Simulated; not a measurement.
# What HF and r²SCAN cost for SiNHOCl2F

SiNHOCl2F (SMILES O[N][Si](F)(Cl)Cl) has 7 atoms, and is taken here as neutral and with spin multiplicity 2. A run at the r²SCAN-D4/def2-SVP level (101 basis functions) took 3.3 s, on 2 threads of an Intel Xeon 6975P-C (Granite Rapids). Every run below took under ten seconds.

Neighbour distances include: Si–Cl 2.00 to 2.01 Å, Si–F 1.60 Å, Si–N 1.71 Å, N–O 1.34 Å. Single points, computed with an electronic-structure code. Settings: unrestricted. Each run used 2 threads of an Intel Xeon 6975P-C (Granite Rapids).

| Method | Basis | Energy (hartree) | Wall time | Notes |
| --- | --- | --- | --- | --- |
| r²SCAN-D4 | def2-SVP (101 functions) | −1439.64994 | 3.3 s | no search from other starts |
| HF | STO-3G (43 functions) | −1421.04591 | 0.30 s |  |

No cost ratio is given, since the runs differ in settings.

The r²SCAN-D4/def2-SVP run was launched with `dft run input.yaml --threads 2 --pin off --max-ram 4350MiB --events-out events.jsonl --progress --plain --runs-dir runs`.

Each time is the wall time of a single run on a shared host, where other jobs can slow it. The times of the program are those of a development build of December 2026. Unless noted, its times include a search for a lower state from other starts. The results hold for the settings shown, and need not be converged.
